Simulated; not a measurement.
H3SeCl: results and run times by method

H3SeCl (SMILES Cl.[SeH2]) has 5 atoms, and is taken here as neutral and with spin multiplicity 1. A run at the CCSD(T)/def2-TZVPPD level (159 basis functions) took 30 s, on 2 threads of an Arm Neoverse V1. Every run below took under a minute.

Neighbour distances: Se–H 1.47 Å, Cl–H 1.30 Å. No bond of normal length joins HCl and H2Se, which come within 2.48 Å. Single points, run with an electronic-structure code. Each one ran with 2 threads of an Arm Neoverse V1.

Method     Basis                        Energy (hartree)  Correlation energy (hartree)  HOMO–LUMO gap (eV)  Wall time  Notes
PBE-D4     def2-TZVPPD (159 functions)  −2863.02272       –                             –                   1.6 s
revPBE-D4  def2-TZVPPD (159 functions)  −2863.30161       –                             –                   1.7 s
B97M-V     def2-TZVPPD (159 functions)  −2863.01679       –                             –                   7.5 s
r²SCAN-D4  def2-TZVPPD (159 functions)  −2863.53014       –                             –                   3.6 s
HF         STO-3G (30 functions)        −2829.83419       –                             –                   0.10 s
HSE06-D4   def2-TZVPPD (159 functions)  −2863.13257       –                             –                   2.5 s
PBE0-D4    def2-TZVPPD (159 functions)  −2863.13788       –                             7.30                2.3 s
ωB97M-V    def2-TZVPPD (159 functions)  −2863.40264       –                             –                   7.5 s
B2PLYP     def2-TZVPPD (159 functions)  −2863.06305       –                             –                   4.3 s      14 frozen orbitals
MP2        def2-QZVPPD (276 functions)  −2861.98565       −0.82148                      –                   9.0 s      14 frozen orbitals
CCSD(T)    def2-TZVPPD (159 functions)  −2861.65611       −0.55147                      –                   30 s       14 frozen orbitals

On like hardware and at like settings, ωB97M-V/def2-TZVPPD took about 4.7 times as long as PBE-D4/def2-TZVPPD, B2PLYP/def2-TZVPPD about 2.7 times and CCSD(T)/def2-TZVPPD about 18 times. No ratio to PBE-D4/def2-TZVPPD is drawn for MP2/def2-QZVPPD, since the runs differ in settings.

The CCSD(T)/def2-TZVPPD run was launched with:
    dft run in.yaml --threads 2 --pin off --events-out ev --progress --plain --max-ram 5222MiB

Each time is the wall time of a single run on a shared host, where other jobs can slow it. The program was a development build of December 2026, and later builds may differ in speed. Unless noted, its times include a search for a lower state from other starts. Results belong to these settings; their convergence is not shown here.
